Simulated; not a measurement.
# How long does PBE0 take for InH5O?

InH5O has 7 atoms, and is taken here as neutral and with spin multiplicity 3, which need not be its ground state. A run at the PBE0-D4/def2-TZVP level (111 basis functions) needed 3.5 s, on 4 threads of an Arm Neoverse V1. Every run below took under ten seconds.

Neighbour distances: In–O 2.48 Å, In–H 1.73 to 1.75 Å, O–H 0.97 Å. Single points, computed with an electronic-structure code. Settings: def2-TZVP (111 functions); unrestricted; no search from other starts; core potential. Hardware for each run: 4 threads of an Arm Neoverse V1.
- PBE-D4 (started from an earlier run): 1.9 s; energy −268.10000 hartree
- r²SCAN-D4 (started from an earlier run): 5.5 s; energy −268.21213 hartree
- PBE0-D4: 3.5 s; energy −268.09265 hartree

No ratio to PBE-D4 is drawn for r²SCAN-D4 or PBE0-D4, because of different settings or a start from an earlier run.

The PBE0-D4 run was launched with `dft run in.yaml --threads 4 --pin off --events-out ev --progress --plain --max-ram 3916MiB`.

Times are wall-clock times, each measured once on a shared host, where other jobs can slow it. The program was a development build of December 2026, and later builds may differ in speed. The results hold for the settings shown, and need not be converged.
